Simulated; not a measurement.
The cost of calculations on Si6H10O

Si6H10O has 17 atoms, and is taken here as neutral and with spin multiplicity 1. A run at the CCSD(T)/def2-SVP level (172 basis functions) needed 41 s, on 4 threads of an Arm Neoverse V1, building on an earlier run. Every run below took under a minute.

Neighbour distances: Si–Si 2.36 to 2.37 Å, Si–O 1.56 Å, Si–H 1.50 to 1.51 Å. Single points, run with an electronic-structure code. Settings: no search from other starts. Hardware for each run: 4 threads of an Arm Neoverse V1.

Method     Basis                      Energy (hartree)  Correlation energy (hartree)  HOMO–LUMO gap (eV)  Dipole (D)  Wall time  Notes
PBE-D4     def2-TZVP (313 functions)  −1817.34464       –                             2.47                –           5.5 s      started from an earlier run
revPBE-D4  def2-TZVP (313 functions)  −1817.97632       –                             2.49                –           6.0 s      started from an earlier run
r²SCAN-D4  def2-TZVP (313 functions)  −1818.11106       –                             2.77                –           11 s       started from an earlier run
HF         def2-TZVP (313 functions)  −1814.36863       –                             10.12               –           8.0 s      started from an earlier run
B3LYP-D4   6-31G (107 functions)      −1818.07080       –                             4.26                –           2.7 s
BHLYP-D4   def2-TZVP (313 functions)  −1818.27996       –                             6.35                –           12 s       started from an earlier run
PBE0-D4    def2-TZVP (313 functions)  −1817.50662       –                             4.39                4.36        18 s       started from an earlier run; also forces
MP2        def2-TZVP (313 functions)  −1815.29665       −0.92799                      –                   –           11 s       31 frozen orbitals; started from an earlier run
RPA@PBE    def2-TZVP (313 functions)  −1815.95125       −1.70320                      –                   –           14 s       31 frozen orbitals; started from an earlier run
CCSD(T)    def2-SVP (172 functions)   −1814.55839       −0.90510                      –                   –           41 s       31 frozen orbitals; started from an earlier run

No ratio to PBE-D4/def2-TZVP is drawn for the higher levels, because of different settings or a start from an earlier run.

The CCSD(T)/def2-SVP run was launched with:
    dft run in.yaml --threads 4 --pin off --events-out ev --progress --plain --max-ram 4787MiB

Times are wall-clock times, each measured once on a host shared with other jobs, which makes it rough. The program was a development build of December 2026, and later builds may differ in speed. Results belong to these settings; their convergence is not shown here.
